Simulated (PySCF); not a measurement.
# Timings for C4H14GeSi: CAM-B3LYP and PBE0

C4H14GeSi (SMILES C[CH2][Ge]([CH3])([CH3])[SiH3]) has 20 atoms, and is taken here as neutral and with spin multiplicity 1. A run at the PBE0/def2-SVP level (176 basis functions) needed 12 s in PySCF, on 1 thread of an AMD EPYC 7B13 (Zen 3). Every run below took under a minute.

Neighbour distances include: Ge–Si 2.36 Å, Ge–C 1.99 to 2.00 Å, C–C 1.53 Å, Si–H 1.46 to 1.47 Å. Single point, run with PySCF 2.14.0 (with in-house routines). Settings: def2-SVP (176 functions); density fitting. CAM-B3LYP took 12 s on 1 thread of an AMD EPYC 7B13 (Zen 3). Result: energy −2526.90355 hartree, HOMO–LUMO gap 10.76 eV, dipole 1.13 D.

Another geometry was used too. Neighbour distances include: Ge–Si 2.36 Å, Ge–C 1.99 to 2.01 Å, C–C 1.52 Å, Si–H 1.46 Å. Single point, computed with PySCF 2.14.0 (with in-house routines). Settings: def2-SVP (176 functions); density fitting; continuum solvent, tetrahydrofuran. PBE0 took 12 s on 1 thread of an AMD EPYC 7B13 (Zen 3). Result: energy −2526.30785 hartree, HOMO–LUMO gap 8.28 eV, dipole 0.99 D.

Times are wall-clock times, each measured once on a host shared with other jobs, which makes it rough. Results belong to these settings; their convergence is not shown here.
